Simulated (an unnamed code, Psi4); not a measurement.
# ZrH4 at 13 levels of theory: results, times and hardware

ZrH4 has 5 atoms, and is taken here as neutral and with spin multiplicity 1. A run at the CCSDT(Q)/def2-TZVPP level (112 basis functions) needed 23 s in the unnamed code, on one NVIDIA H100 GPU and 2 threads of an AMD EPYC 7R13 (Zen 3).

Neighbour distances: Zr–H 1.94 Å. Single points, computed with the unnamed code. Settings: core potential.

| Method | Basis | Energy (hartree) | Correlation energy (hartree) | Dipole (D) | Wall time | Hardware | Notes |
| --- | --- | --- | --- | --- | --- | --- | --- |
| PBE | def2-SVP (51 functions) | −49.23600 | – | – | 24 s | 1 thread, Arm Neoverse V1 | unrestricted |
| r²SCAN | def2-SVP (51 functions) | −49.25111 | – | 1.03 | 50 s | 1 thread, Arm Neoverse V1 | unrestricted; also forces |
| HF | def2-SVP (51 functions) | −48.62702 | – | – | 4.6 s | 1 thread, Arm Neoverse V1 | unrestricted |
| B3LYP | def2-SVP (51 functions) | −49.25777 | – | – | 23 s | 1 thread, Arm Neoverse V1 | unrestricted |
| BHLYP | def2-SVP (51 functions) | −49.12555 | – | – | 14 s | 1 thread, Arm Neoverse V1 | unrestricted |
| HSE06 | def2-SVP (51 functions) | −49.21015 | – | – | 28 s | 1 thread, Arm Neoverse V1 | unrestricted |
| B2PLYP | def2-SVP (51 functions) | −49.04670 | – | – | 20 s | 1 thread, Arm Neoverse V1 | 4 frozen orbitals; unrestricted |
| MP2 | def2-SVP (51 functions) | −48.88112 | −0.25410 | – | 9.5 s | 1 thread, Arm Neoverse V1 | no frozen orbitals; unrestricted |
| RPA@PBE | def2-SVP (51 functions) | −48.88637 | −0.27726 | – | 41 s | 1 thread, Arm Neoverse V1 | 4 frozen orbitals; unrestricted |
| CCSD(T) | def2-SVP (51 functions) | −48.77891 | −0.18124 | – | 5.5 s | 1 thread, Arm Neoverse V1 | 4 frozen orbitals; also forces |
| CCSD(T) | def2-TZVPP (112 functions) | −48.82537 | −0.20990 | – | 29 s | 1 thread, AMD EPYC 7R13 (Zen 3) | 4 frozen orbitals; also forces |
| CCSDT(Q) | def2-SVP (51 functions) | −48.78311 | −0.18544 | – | 20 s | 1 thread, Arm Neoverse V1 | 4 frozen orbitals |
| CCSDT(Q) | def2-TZVPP (112 functions) | −48.82989 | −0.21442 | – | 23 s | 1 × NVIDIA H100 + 2 threads, AMD EPYC 7R13 (Zen 3) | 4 frozen orbitals |

No ratio to PBE/def2-SVP is drawn for the higher levels, because of different hardware or settings or searches for a lower state. ⟨S²⟩ of the unrestricted determinant reaches 1.53, against 0.00 for a pure spin state. CCSDT(Q)/def2-TZVPP lies 4.52 millihartree below CCSD(T)/def2-TZVPP.

Another geometry was used too. Neighbour distances: Zr–H 1.92 Å. Single points, computed with Psi4 1.11. Settings: core potential.

| Method | Basis | Energy (hartree) | Correlation energy (hartree) | HOMO–LUMO gap (eV) | Dipole (D) | Notes |
| --- | --- | --- | --- | --- | --- | --- |
| HF | def2-SVP (51 functions) | −48.75979 | – | 12.45 | 0.04 |  |
| PBE0 | def2-SVP (51 functions) | −49.31241 | – | 5.83 | 0.03 | also forces |
| MP2 | def2-TZVPD (76 functions) | −49.08024 | −0.30540 | – | – | no frozen orbitals; density fitting; density fitting for correlation |
| MP4 | def2-SVP (51 functions) | −49.03693 | −0.27714 | – | – | no frozen orbitals |

No ratio to HF/def2-SVP is drawn for PBE0/def2-SVP, MP2/def2-TZVPD or MP4/def2-SVP, since the runs differ in hardware or settings.

The CCSDT(Q)/def2-TZVPP run was launched with `dft run in.yaml --threads 2 --pin off --events-out ev --progress --plain --max-ram 24576MiB --backend cuda --devices 0, --max-vram 18GiB`.

Each time is the wall time of a single run on a shared host, where other jobs can slow it. Other jobs may have used the GPU too. The times of the unnamed code are those of a development build of December 2026. Unless noted, its times include a search for a lower state from other starts. Results belong to these settings; their convergence is not shown here.
